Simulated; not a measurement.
# GaBH4O: results and run times by method

GaBH4O has 7 atoms, and is taken here with a charge of +1 and with spin multiplicity 2. A run at the CCSD(T)/def2-TZVPP level (166 basis functions) took 2.4 min, on 2 threads of an Arm Neoverse V2. Every run below took under five minutes.

Neighbour distances include: Ga–O 1.80 Å, Ga–B 2.08 Å, Ga–H 1.57 Å, O–H 0.96 Å. Single points, run with an electronic-structure code. Settings: unrestricted. Each one ran with 2 threads of an Arm Neoverse V2.

| Method | Basis | Energy (hartree) | Correlation energy (hartree) | Wall time | Notes |
| --- | --- | --- | --- | --- | --- |
| PBE-D4 | def2-TZVPP (166 functions) | −2026.57970 | – | 4.5 s |  |
| r²SCAN-D4 | def2-TZVPP (166 functions) | −2026.92851 | – | 9.0 s |  |
| B3LYP-D4 | def2-TZVPP (166 functions) | −2027.05767 | – | 4.6 s |  |
| PBE0-D4 | def2-TZVPP (166 functions) | −2026.61760 | – | 4.4 s |  |
| ωB97M-V | def2-TZVPP (166 functions) | −2026.83263 | – | 17 s |  |
| B2PLYP | def2-TZVPP (166 functions) | −2026.54754 | – | 11 s | 11 frozen orbitals |
| MP2 | def2-QZVPP (323 functions) | −2025.67127 | −0.81944 | 58 s | 11 frozen orbitals |
| CCSD(T) | def2-TZVPP (166 functions) | −2025.39670 | −0.59079 | 2.4 min | 11 frozen orbitals |

No ratio to PBE-D4/def2-TZVPP is drawn for the higher levels, because of different settings or searches for a lower state.

The CCSD(T)/def2-TZVPP run was launched with `dft run in.yaml --threads 2 --pin off --events-out ev --progress --plain --max-ram 4352MiB`.

Times are wall-clock times, each measured once on a host shared with other jobs, which makes it rough. The program was a development build of December 2026, and later builds may differ in speed. Unless noted, its times include a search for a lower state from other starts. The results hold for the settings shown, and need not be converged.
